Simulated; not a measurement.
# What r²SCAN and CCSD(T) cost for AlSiNH3OCl

AlSiNH3OCl has 8 atoms, and is taken here as neutral and with spin multiplicity 1. A run at the CCSD(T)/def2-SVP level (97 basis functions) needed 5.4 s, on 2 threads of an Arm Neoverse V2. Every run below took under ten seconds.

Neighbour distances include: Al–Cl 2.13 Å, Al–Si 2.70 Å, Si–O 1.62 Å, Al–O 1.82 Å. Single points, computed with an electronic-structure code. Each one ran with 2 threads of an Arm Neoverse V2.

| Method | Basis | Energy (hartree) | Correlation energy (hartree) | Wall time | Notes |
| --- | --- | --- | --- | --- | --- |
| MP2 | def2-TZVPP (230 functions) | −1122.51474 | −0.81637 | 6.3 s | 17 frozen orbitals |
| CCSD(T) | def2-SVP (97 functions) | −1121.87701 | −0.68999 | 5.4 s | 17 frozen orbitals |

No ratio is drawn from the two times, since the runs differ in settings.

Another geometry was used too. Neighbour distances include: Al–Cl 2.03 Å, Al–Si 2.64 Å, Si–O 1.58 Å, Al–O 1.78 Å. Single point, run with an electronic-structure code. Settings: def2-SVP (97 functions); no search from other starts. r²SCAN-D4 took 2.3 s on 2 threads of an Arm Neoverse V2. Result: energy −1123.52121 hartree, HOMO–LUMO gap 3.52 eV.

The CCSD(T)/def2-SVP run was launched with `dft run input.yaml --threads 2 --pin off --max-ram 4350MiB --events-out events.jsonl --progress --plain --runs-dir runs`.

Times are wall-clock times, each measured once on a host shared with other jobs, which makes it rough. The program was a development build of December 2026, and later builds may differ in speed. Unless noted, its times include a search for a lower state from other starts. The results hold for the settings shown, and need not be converged.
